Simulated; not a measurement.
# The cost of calculations on Mg2Te

Mg2Te has 3 atoms, and is taken here with a charge of −1 and with spin multiplicity 2. A run at the CCSD(T)/def2-TZVPD level (129 basis functions) finished in 33 s, on 4 threads of an Arm Neoverse V2, building on an earlier run.

Neighbour distances: Mg–Te 2.68 Å, Mg–Mg 2.76 Å. Single points, run with an electronic-structure code. Settings: def2-TZVPD (129 functions); unrestricted; core potential. Each run used 4 threads of an Arm Neoverse V2.
- PBE-D4 (no search from other starts; started from an earlier run): 1.8 s; energy −668.03262 hartree
- r²SCAN-D4 (no search from other starts; started from an earlier run): 4.5 s; energy −668.33547 hartree
- PBE0-D4: 3.5 s; energy −668.08745 hartree
- CCSD(T) (6 frozen orbitals; no search from other starts; started from an earlier run): 33 s; energy −667.17626 hartree, correlation energy −0.85777 hartree

No ratio to PBE-D4 is drawn for r²SCAN-D4, PBE0-D4 or CCSD(T), because of different settings or a start from an earlier run. The highest filled level lies above zero in at least one run, where the extra charge is then held only by the finite basis. ⟨S²⟩ of the unrestricted determinant reaches 1.20, against 0.75 for a pure spin state.

The CCSD(T) run was launched with `dft run in.yaml --threads 4 --pin off --events-out ev --progress --plain --max-ram 3916MiB`.

Times are wall-clock times, each measured once on a host shared with other jobs, which makes it rough. The times of the program are those of a development build of December 2026. Unless noted, its times include a search for a lower state from other starts. The results hold for the settings shown, and need not be converged.
